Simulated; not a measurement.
# Timings for CH6BGeLi: HF and r²SCAN

CH6BGeLi has 10 atoms, and is taken here as neutral and with spin multiplicity 1. A run at the r²SCAN-D4/def2-SVP level (99 basis functions) took 2.2 s, on 2 threads of an Arm Neoverse V1. Every run below took under ten seconds.

Neighbour distances include: B–Ge 2.07 Å, Li–Ge 2.70 Å, B–C 1.64 Å, Li–C 2.40 Å. Single points, computed with an electronic-structure code. Each one ran with 2 threads of an Arm Neoverse V1.

| Method | Basis | Energy (hartree) | Wall time | Notes |
| --- | --- | --- | --- | --- |
| r²SCAN-D4 | def2-SVP (99 functions) | −2150.65943 | 2.2 s | no search from other starts |
| HF | STO-3G (39 functions) | −2124.26790 | 0.20 s |  |

No cost ratio is given, since the runs differ in settings.

The r²SCAN-D4/def2-SVP run was launched with `dft run input.yaml --threads 2 --pin off --max-ram 4350MiB --events-out events.jsonl --progress --plain --runs-dir runs`.

Times are wall-clock times, each measured once on a shared host, where other jobs can slow it. The program was a development build of December 2026, and later builds may differ in speed. Unless noted, its times include a search for a lower state from other starts. Results belong to these settings; their convergence is not shown here.
